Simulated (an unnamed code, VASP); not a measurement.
# CCl2F2: results and run times by method

The system is a periodic cell of composition CCl2F2. A relaxation of cell and atoms at the r²SCAN+rVV10 level (10 atoms, 6×4×4 k mesh) finished in 5.1 min in the unnamed code, on 4 threads of an Arm Neoverse V1.

Starting cell: 10 atoms, edges of 5.440, 5.990 and 8.568 Å, angles of 81.7°, 71.5° and 63°, 23.60 Å³ per atom. Relaxation of cell and atoms, computed with the unnamed code. Settings: plane waves to 500 eV with PAW; a 6×4×4 k mesh; no spin polarisation. r²SCAN+rVV10 took 5.1 min on 4 threads of an Arm Neoverse V1. Result: relaxed volume 18.75 Å³/atom, gap 6.02 eV.

The cell is the same as at the start above. Single point with forces and stress, run with VASP 6.6.1. Settings: plane waves to 600 eV with PAW (C, Cl, F); a 6×4×4 k mesh; no spin polarisation; PBEsol. Result: gap 5.73 eV, pressure 0.3 GPa, largest force 0.712 eV/Å.

The forces show that the atoms are well away from equilibrium.

The r²SCAN+rVV10 run was launched with `dft run input.yaml --threads 4 --pin off --max-ram 4608MiB --backend cpu --events-out ev --progress --plain --runs-dir out`.

Each time is the wall time of a single run on a shared host, where other jobs can slow it. The unnamed code was a development build of December 2026, and later builds may differ in speed. Gaps are read on the k mesh, which can miss the band edges. Results belong to these settings; their convergence is not shown here.
